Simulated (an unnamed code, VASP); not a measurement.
# BiS3: results and run times by method

The system is a crystal of composition BiS3. A run at the r²SCAN level (4 atoms, 6×6×6 k mesh) needed 14 s in the unnamed code, on 1 thread of an Arm Neoverse V2.

Starting cell: 4 atoms, space group R3m, edges of 7.596 Å, angles of 28°, 21.34 Å³ per atom. Relaxation of cell and atoms, run with VASP 6.6.1. Settings: plane waves to 500 eV with PAW (Bi_d, S); a 6×6×6 k mesh; no spin polarisation; PBEsol. Result: relaxed volume 21.22 Å³/atom, no gap.

Another cell: 4 atoms, space group R3m, edges of 7.575 Å, angles of 28.9°, 22.41 Å³ per atom. Single point with forces and stress, computed with the unnamed code. Settings: plane waves to 500 eV with PAW; a 6×6×6 k mesh; no spin polarisation. r²SCAN took 14 s on 1 thread of an Arm Neoverse V2. Result: no gap, pressure −0.2 GPa, largest force 0.402 eV/Å.

The r²SCAN run was launched with `dft run input.yaml --threads 1 --pin off --max-ram 2560MiB --backend cpu --events-out ev --progress --plain --runs-dir out`.

Each time is the wall time of a single run on a host shared with other jobs, which makes it rough. The times of the unnamed code are those of a development build of December 2026. The results hold for the settings shown, and need not be converged.
